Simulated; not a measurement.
# Timings for Si3H3OCl: HF and r²SCAN

Si3H3OCl has 8 atoms, and is taken here as neutral and with spin multiplicity 1. A run at the r²SCAN-D4/def2-SVP level (101 basis functions) needed 1.6 s, on 2 threads of an Intel Xeon 6975P-C (Granite Rapids).

Neighbour distances: Si–Cl 2.08 Å, Si–Si 2.28 Å, Si–O 1.62 to 1.64 Å, Si–H 1.47 to 1.51 Å. Single points, run with an electronic-structure code. Each one ran with 2 threads of an Intel Xeon 6975P-C (Granite Rapids).
- r²SCAN-D4 (def2-SVP, 101 functions; no search from other starts): 1.6 s; energy −1405.06914 hartree, HOMO–LUMO gap 1.06 eV
- HF (STO-3G, 44 functions): 0.18 s; energy −1386.95092 hartree

No cost ratio is given, since the runs differ in settings.

The r²SCAN-D4/def2-SVP run was launched with `dft run input.yaml --threads 2 --pin off --max-ram 4350MiB --events-out events.jsonl --progress --plain --runs-dir runs`.

Times are wall-clock times, each measured once on a host shared with other jobs, which makes it rough. The program was a development build of December 2026, and later builds may differ in speed. Unless noted, its times include a search for a lower state from other starts. The results hold for the settings shown, and need not be converged.
